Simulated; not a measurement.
# What r²SCAN and CCSD(T) cost for CH3Cl2CuSi

CH3Cl2CuSi (SMILES C[Si](Cl)(Cl)[Cu]) has 8 atoms, and is taken here as neutral and with spin multiplicity 1. A run at the CCSD(T)/def2-SVP level (114 basis functions) finished in 20 s, on 2 threads of an Arm Neoverse V1. Every run below took under a minute.

Neighbour distances: Cu–Si 2.21 Å, Si–Cl 2.11 Å, Si–C 1.88 Å, C–H 1.11 Å. Single points, run with an electronic-structure code. Hardware for each run: 2 threads of an Arm Neoverse V1.

| Method | Basis | Energy (hartree) | Correlation energy (hartree) | HOMO–LUMO gap (eV) | Dipole (D) | Wall time | Notes |
| --- | --- | --- | --- | --- | --- | --- | --- |
| PBE0 | def2-TZVPD (247 functions) | −2889.79148 | – | 4.52 | 4.44 | 16 s | also forces |
| MP2 | def2-TZVPP (263 functions) | −2888.18565 | −1.53990 | – | – | 11 s | 21 frozen orbitals |
| CCSD(T) | def2-SVP (114 functions) | −2886.87516 | −0.92489 | – | – | 20 s | 21 frozen orbitals |

No ratio to PBE0/def2-TZVPD is drawn for MP2/def2-TZVPP or CCSD(T)/def2-SVP, since the runs differ in settings.

Another geometry was used too. Neighbour distances: Cu–Si 2.25 Å, Si–Cl 2.09 Å, Si–C 1.92 Å, C–H 1.09 Å. Single point, run with an electronic-structure code. Settings: def2-SVP (114 functions); no search from other starts. r²SCAN-D4 took 2.9 s on 2 threads of an Arm Neoverse V1. Result: energy −2889.67185 hartree.

The CCSD(T)/def2-SVP run was launched with `dft run input.yaml --threads 2 --pin off --max-ram 4350MiB --events-out events.jsonl --progress --plain --runs-dir runs`.

Times are wall-clock times, each measured once on a shared host, where other jobs can slow it. The times of the program are those of a development build of December 2026. Unless noted, its times include a search for a lower state from other starts. Results belong to these settings; their convergence is not shown here.
